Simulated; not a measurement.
# Timings for CH3BGe: PBE, B3LYP and more

CH3BGe (SMILES B#[C][GeH3]) has 6 atoms, and is taken here as neutral and with spin multiplicity 1. A run at the B3LYP-D4/def2-TZVPP level (152 basis functions) needed 2.7 s, on 2 threads of an Arm Neoverse V1.

Neighbour distances: Ge–C 1.92 Å, B–C 1.38 Å, Ge–H 1.54 Å. Single points, run with an electronic-structure code. Settings: def2-TZVPP (152 functions). Hardware for each run: 2 threads of an Arm Neoverse V1.
- PBE-D4: 3.2 s; energy −2141.12507 hartree
- r²SCAN-D4: 5.5 s; energy −2141.47749 hartree
- B3LYP-D4: 2.7 s; energy −2141.58976 hartree
- PBE0-D4: 2.7 s; energy −2141.17621 hartree, HOMO–LUMO gap 2.00 eV
- ωB97M-V: 20 s; energy −2141.37362 hartree

At the same numerical settings on the same kind of machine, r²SCAN-D4 took about 1.7 times as long as PBE-D4, and ωB97M-V about 6.2 times.

The B3LYP-D4 run was launched with `dft run in.yaml --threads 2 --pin off --events-out ev --progress --plain --max-ram 4352MiB`.

Times are wall-clock times, each measured once on a shared host, where other jobs can slow it. The program was a development build of December 2026, and later builds may differ in speed. Unless noted, its times include a search for a lower state from other starts. Results belong to these settings; their convergence is not shown here.
